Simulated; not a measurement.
How long does r²SCAN take for CH5BCaGe?

CH5BCaGe has 9 atoms, and is taken here as neutral and with spin multiplicity 1. A run at the r²SCAN-D4/def2-SVP level (109 basis functions) needed 3.0 s, on 2 threads of an Intel Xeon at 2.7 GHz. Every run below took under ten seconds.

Neighbour distances include: Ca–Ge 3.15 Å, Ge–C 2.14 Å, Ca–C 2.97 Å, Ca–B 2.22 Å. Single points, computed with an electronic-structure code. Each one ran with 2 threads of an Intel Xeon at 2.7 GHz.

Method     Basis                     Energy (hartree)  Wall time  Notes
r²SCAN-D4  def2-SVP (109 functions)  −2819.98885       3.0 s      no search from other starts
HF         STO-3G (46 functions)     −2786.20376       0.43 s

No cost ratio is given, since the runs differ in settings.

The r²SCAN-D4/def2-SVP run was launched with:
    dft run input.yaml --threads 2 --pin off --max-ram 4350MiB --events-out events.jsonl --progress --plain --runs-dir runs

Each time is the wall time of a single run on a shared host, where other jobs can slow it. The program was a development build of December 2026, and later builds may differ in speed. Unless noted, its times include a search for a lower state from other starts. The results hold for the settings shown, and need not be converged.
